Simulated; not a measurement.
# What HF and r²SCAN cost for C2HGeSn

C2HGeSn (SMILES [GeH]#[C][C]#[Sn]) has 5 atoms, and is taken here as neutral and with spin multiplicity 2. A run at the r²SCAN-D4/def2-SVP level (91 basis functions) took 4.2 s, on 2 threads of an Arm Neoverse V2. Every run below took under ten seconds.

Neighbour distances: Sn–C 2.07 Å, Ge–C 1.92 Å, C–C 1.24 Å, Ge–H 1.62 Å. Single points, run with an electronic-structure code. Settings: unrestricted. Each run used 2 threads of an Arm Neoverse V2.

| Method | Basis | Energy (hartree) | Wall time | Notes |
| --- | --- | --- | --- | --- |
| r²SCAN-D4 | def2-SVP (91 functions) | −2367.70769 | 4.2 s | no search from other starts; core potential |
| HF | STO-3G (56 functions) | −8090.28073 | 5.7 s |  |

No cost ratio is given, since the runs differ in settings. ⟨S²⟩ of the unrestricted determinant reaches 1.08, against 0.75 for a pure spin state.

The r²SCAN-D4/def2-SVP run was launched with `dft run input.yaml --threads 2 --pin off --max-ram 4350MiB --events-out events.jsonl --progress --plain --runs-dir runs`.

Each time is the wall time of a single run on a host shared with other jobs, which makes it rough. The program was a development build of December 2026, and later builds may differ in speed. Unless noted, its times include a search for a lower state from other starts. Results belong to these settings; their convergence is not shown here.
